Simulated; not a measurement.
# What HF and r²SCAN cost for GeSi2H2S

GeSi2H2S (SMILES [Si]1#[S]2=[GeH][SiH]12) has 6 atoms, and is taken here as neutral and with spin multiplicity 1. A run at the r²SCAN-D4/def2-SVP level (96 basis functions) took 6.6 s, on 1 thread of an Intel Xeon at 2.5 GHz (Skylake/Cascade Lake). Every run below took under ten seconds.

Neighbour distances include: Ge–S 2.39 Å, Ge–Si 2.44 Å, Si–S 2.21 to 2.52 Å, Si–Si 2.30 Å. Single points, run with an electronic-structure code. Each one ran with 1 thread of an Intel Xeon at 2.5 GHz (Skylake/Cascade Lake).

| Method | Basis | Energy (hartree) | Wall time | Notes |
| --- | --- | --- | --- | --- |
| r²SCAN-D4 | def2-SVP (96 functions) | −3054.71006 | 6.6 s | no search from other starts |
| HF | STO-3G (47 functions) | −3017.21420 | 2.2 s |  |

No ratio is drawn from the two times, since the runs differ in settings. A busy host probably lengthened the run of HF/STO-3G.

The r²SCAN-D4/def2-SVP run was launched with `dft run input.yaml --threads 1 --pin off --max-ram 2610MiB --events-out events.jsonl --progress --plain --runs-dir runs`.

Times are wall-clock times, each measured once on a host shared with other jobs, which makes it rough. The times of the program are those of a development build of December 2026. Unless noted, its times include a search for a lower state from other starts. Results belong to these settings; their convergence is not shown here.
